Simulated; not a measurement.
# LiC12 at 3 levels of theory: results, times and hardware

The system is a slab of composition LiC12. A relaxation of the atoms and part of the cell at the r²SCAN level (13 atoms, 9×9×1 k mesh) needed 2.3 min, on 2 threads of an AMD EPYC 7R43 (Zen 3).

Starting cell: 13 atoms, edges of 4.290, 4.290 and 33.392 Å, angles of 90°, 90° and 120°. Relaxations of the atoms and part of the cell, run with an electronic-structure code. Settings: a 9×9×1 k mesh; no spin polarisation. Each one ran with 2 threads of an AMD EPYC 7R43 (Zen 3).

| Method | Basis | Gap (eV) | Wall time | Notes |
| --- | --- | --- | --- | --- |
| LDA | PAW, 420 eV | none | 98 s | also fields on a grid |
| PBE | PAW, 420 eV | none | 85 s |  |
| r²SCAN | PAW, 500 eV | none | 2.3 min | also fields on a grid |

No ratio to PBE is drawn for r²SCAN, since the runs differ in settings.

The r²SCAN run was launched with `dft run input.yaml --threads 2 --pin off --max-ram 5120MiB --backend cpu --events-out ev --progress --plain --runs-dir out`.

Times are wall-clock times, each measured once on a shared host, where other jobs can slow it. The times of the program are those of a development build of December 2026. Results belong to these settings; their convergence is not shown here.
